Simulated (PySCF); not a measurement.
# Timings for C4H3F4O2: ωB97X and PBE0

C4H3F4O2 (SMILES O=C([O-])CC(F)(F)C(F)F) has 13 atoms, and is taken here with a charge of −1 and with spin multiplicity 1. A TDDFT calculation at the PBE0/def2-SVPD level (242 basis functions) finished in 36 s in PySCF, on 1 thread of an Intel Xeon Platinum 8488C (Sapphire Rapids). Every run below took under a minute.

Neighbour distances: C–F 1.36 to 1.39 Å, C–O 1.22 to 1.23 Å, C–C 1.50 to 1.64 Å, C–H 1.09 to 1.11 Å. TDDFT calculations with polarisability, run with PySCF 2.14.0 (with in-house routines). Settings: def2-SVPD (242 functions); density fitting. Hardware for each run: 1 thread of an Intel Xeon Platinum 8488C (Sapphire Rapids).

| Method | Lowest singlet excitation (eV) | HOMO–LUMO gap (eV) | Wall time | Notes |
| --- | --- | --- | --- | --- |
| PBE0 | 5.71 | 6.59 | 36 s | 6 singlets and 2 triplets |
| ωB97X | 6.43 | 10.88 | 38 s | 6 singlets and 2 triplets; Tamm–Dancoff |

No ratio is drawn from the two times, since the runs differ in settings.

Times are wall-clock times, each measured once on a shared host, where other jobs can slow it. The results hold for the settings shown, and need not be converged.
